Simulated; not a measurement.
How long does r²SCAN take for C6H8O?

C6H8O (SMILES C=C(O)C1=C(C)C1) has 15 atoms, and is taken here as neutral and with spin multiplicity 1. A run at the r²SCAN-D4/def2-SVP level (138 basis functions) took 2.6 s, on 2 threads of an Arm Neoverse V2. Every run below took under ten seconds.

Neighbour distances: C–O 1.37 Å, C–C 1.31 to 1.50 Å, O–H 0.96 Å, C–H 1.07 to 1.09 Å. Single points, computed with an electronic-structure code. Hardware for each run: 2 threads of an Arm Neoverse V2.

Method     Basis                     Energy (hartree)  HOMO–LUMO gap (eV)  Wall time  Notes
r²SCAN-D4  def2-SVP (138 functions)  −308.16795        3.90                2.6 s      no search from other starts
HF         STO-3G (43 functions)     −302.77774        –                   0.20 s

No ratio is drawn from the two times, since the runs differ in settings.

The r²SCAN-D4/def2-SVP run was launched with:
    dft run input.yaml --threads 2 --pin off --max-ram 5220MiB --events-out events.jsonl --progress --plain --runs-dir runs

Each time is the wall time of a single run on a shared host, where other jobs can slow it. The program was a development build of December 2026, and later builds may differ in speed. Unless noted, its times include a search for a lower state from other starts. Results belong to these settings; their convergence is not shown here.
